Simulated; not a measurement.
# What PBEsol and r²SCAN cost for V3GaN4

The system is a crystal of composition V3GaN4. A relaxation of cell and atoms at the r²SCAN level (8 atoms, 4×4×4 k mesh) needed 1.8 min, on 2 threads of an Intel Xeon at 2.7 GHz. Every run below took under five minutes.

Starting cell: 8 atoms, space group P-43m, edges of 4.747 Å, angles of 90°, 13.37 Å³ per atom. Relaxation of cell and atoms, run with an electronic-structure code. Further output: populations. Settings: plane waves to 500 eV with PAW; a 4×4×4 k mesh; spin-polarised. r²SCAN took 1.8 min on 2 threads of an Intel Xeon at 2.7 GHz. Result: relaxed volume 11.55 Å³/atom, no gap, net moment 6.00 μB.

Starting cell: 8 atoms, space group P-43m, edges of 4.753 Å, angles of 90°, 13.42 Å³ per atom. Relaxation of cell and atoms, run with an electronic-structure code. Further output: populations. Settings: plane waves to 420 eV with PAW; a 4×4×4 k mesh; spin-polarised. PBEsol took 19 s on 2 threads of an Intel Xeon 6975P-C (Granite Rapids). Result: relaxed volume 10.86 Å³/atom, no gap.

The r²SCAN run was launched with `dft run input.yaml --threads 2 --pin off --max-ram 5120MiB --backend cpu --events-out ev --progress --plain --runs-dir out`.

Times are wall-clock times, each measured once on a host shared with other jobs, which makes it rough. The program was a development build of December 2026, and later builds may differ in speed. With spin, its times can include a search for a lower state. Some runs may not have reached the lowest state. Results belong to these settings; their convergence is not shown here.
